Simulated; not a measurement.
# The cost of calculations on Cs2CaCl4

The system is a crystal of composition Cs2CaCl4. A relaxation of cell and atoms at the r²SCAN+rVV10 level (7 atoms, 4×4×4 k mesh) finished in 49 s, on 4 threads of an Intel Xeon at 2.8 GHz (Skylake/Cascade Lake). Every run below took under a minute.

Starting cell: 7 atoms, space group I-42m, edges of 6.982 Å, angles of 108.4°, 108.4° and 111.6°, 37.39 Å³ per atom. Relaxation of cell and atoms, run with an electronic-structure code. Settings: plane waves to 500 eV with PAW; a 4×4×4 k mesh; no spin polarisation. r²SCAN+rVV10 took 49 s on 4 threads of an Intel Xeon at 2.8 GHz (Skylake/Cascade Lake). Result: relaxed volume 36.04 Å³/atom, gap 5.86 eV.

Starting cell: 7 atoms, space group P1, edges of 7.056, 7.044 and 7.108 Å, angles of 108.3°, 109.9° and 110.8°, 38.57 Å³ per atom. Relaxation of cell and atoms, computed with an electronic-structure code. Further output: fields on a grid. Settings: plane waves to 420 eV with PAW; a 4×4×4 k mesh; no spin polarisation. PBEsol took 28 s on 4 threads of an Intel Xeon at 2.8 GHz (Skylake/Cascade Lake). Result: relaxed volume 37.46 Å³/atom, gap 5.14 eV.

The r²SCAN+rVV10 run was launched with `dft run input.yaml --threads 4 --pin off --max-ram 4608MiB --backend cpu --events-out ev --progress --plain --runs-dir out`.

Each time is the wall time of a single run on a host shared with other jobs, which makes it rough. The program was a development build of December 2026, and later builds may differ in speed. Gaps are read on the k mesh, which can miss the band edges. The results hold for the settings shown, and need not be converged.
